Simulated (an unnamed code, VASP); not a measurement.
# Timings for KCdCO3F: PBE, HSE06 and more

The system is a crystal of composition KCdCO3F. A run at the HSE06 level (7 atoms, 6×6×6 k mesh) finished in 2.6 min in the unnamed code, on 4 threads of an Arm Neoverse V1.

Cell: 7 atoms, space group P-6m2, edges of 5.042, 5.042 and 4.424 Å, angles of 90°, 90° and 120°, 13.91 Å³ per atom. Single points with forces, stress and bands on a path, computed with the unnamed code. Settings: a 6×6×6 k mesh; no spin polarisation.

| Method | Basis | Gap (eV) | Pressure (GPa) | Largest force (eV/Å) | Wall time | Hardware | Notes |
| --- | --- | --- | --- | --- | --- | --- | --- |
| PBE | PAW, 420 eV | 2.03 | 4.1 | 0.454 | 7.7 s | 4 threads, Arm Neoverse V1 | also fields on a grid |
| r²SCAN | PAW, 500 eV | 2.68 | 0.0 | 0.002 | 8.8 s | 4 threads, Arm Neoverse V1 | also fields on a grid |
| HF | PAW, 420 eV | 13.00 | −1.0 | 2.208 | 3.3 min | 4 threads, Arm Neoverse V1 | also fields on a grid |
| HSE06 | PAW, 420 eV | 3.84 | 0.1 | 0.519 | 2.6 min | 4 threads, Arm Neoverse V1 | also fields on a grid |
| PBE0 | PAW, 420 eV | 4.60 | 0.0 | 0.517 | 2.6 min | 4 threads, Arm Neoverse V1 | also fields on a grid |
| PBE0 | PAW, 420 eV | 4.60 | 0.0 | 0.517 | 1.9 min | 1 × NVIDIA H100 + 2 threads, AMD EPYC 7R13 (Zen 3) |  |

With matching settings and hardware, PBE0 (CPU) took about 0.78 times as long as HF. A ratio under one can come from fewer iterations or a quieter host. No ratio to HF is drawn for PBE0 (GPU), since the runs differ in hardware and settings. The gap is 1.81 eV wider with HSE06 than with PBE.

Starting cell: 7 atoms, space group P-6m2, edges of 5.133, 5.133 and 4.489 Å, angles of 90°, 90° and 120°, 14.63 Å³ per atom. Relaxations of cell and atoms, run with VASP 6.6.1. Settings: plane waves to 600 eV with PAW (C, Cd, F, K_sv, O); a 6×6×6 k mesh; no spin polarisation.

| Method | Relaxed volume (Å³/atom) | Gap (eV) |
| --- | --- | --- |
| PBE | 14.66 | 1.75 |
| r²SCAN | 13.97 | 2.64 |

The cell relaxes to 13.97 Å³ per atom with r²SCAN, against 14.66 with PBE.

The HSE06 run was launched with `dft run input.yaml --threads 4 --pin off --max-ram 9216MiB --backend cpu --events-out ev --progress --plain --runs-dir out`.

Times are wall-clock times, each measured once on a host shared with other jobs, which makes it rough. Other jobs may have used the GPU too. The times of the unnamed code are those of a development build of December 2026. Gaps are read on the k mesh, which can miss the band edges. The results hold for the settings shown, and need not be converged.
